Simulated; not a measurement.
# CHAlN at 2 levels of theory: results, times and hardware

CHAlN has 4 atoms, and is taken here with a charge of −1 and with spin multiplicity 1. A run at the r²SCAN-D4/def2-SVPD level (72 basis functions) finished in 1.7 s, on 1 thread of an Arm Neoverse V1. Every run below took under ten seconds.

Neighbour distances: Al–C 2.08 Å, C–N 1.18 Å. No bond of normal length joins CAlN and H, which come within 2.00 Å. Single points, computed with an electronic-structure code. Each run used 1 thread of an Arm Neoverse V1.

| Method | Basis | Energy (hartree) | Wall time | Notes |
| --- | --- | --- | --- | --- |
| r²SCAN-D4 | def2-SVPD (72 functions) | −335.58002 | 1.7 s | no search from other starts |
| HF | STO-3G (20 functions) | −330.36088 | 0.08 s |  |

No cost ratio is given, since the runs differ in settings.

The r²SCAN-D4/def2-SVPD run was launched with `dft run input.yaml --threads 1 --pin off --max-ram 2610MiB --events-out events.jsonl --progress --plain --runs-dir runs`.

Times are wall-clock times, each measured once on a shared host, where other jobs can slow it. The times of the program are those of a development build of December 2026. Unless noted, its times include a search for a lower state from other starts. The results hold for the settings shown, and need not be converged.
